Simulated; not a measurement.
What HF and r²SCAN cost for C5H10S2

C5H10S2 (SMILES CCC1(S)CSC1) has 17 atoms, and is taken here as neutral and with spin multiplicity 1. A run at the r²SCAN-D4/def2-SVP level (156 basis functions) took 2.5 s, on 4 threads of an Arm Neoverse V2. Every run below took under ten seconds.

Neighbour distances: C–S 1.83 to 1.84 Å, C–C 1.52 to 1.53 Å, S–H 1.33 Å, C–H 1.09 Å. Single points, computed with an electronic-structure code. Each run used 4 threads of an Arm Neoverse V2.

Method     Basis                     Energy (hartree)  Wall time  Notes
r²SCAN-D4  def2-SVP (156 functions)  −992.34761        2.5 s      no search from other starts
HF         STO-3G (53 functions)     −979.20814        0.20 s

No ratio is drawn from the two times, since the runs differ in settings.

The r²SCAN-D4/def2-SVP run was launched with:
    dft run input.yaml --threads 4 --pin off --max-ram 7830MiB --events-out events.jsonl --progress --plain --runs-dir runs

Each time is the wall time of a single run on a shared host, where other jobs can slow it. The program was a development build of December 2026, and later builds may differ in speed. Unless noted, its times include a search for a lower state from other starts. Results belong to these settings; their convergence is not shown here.
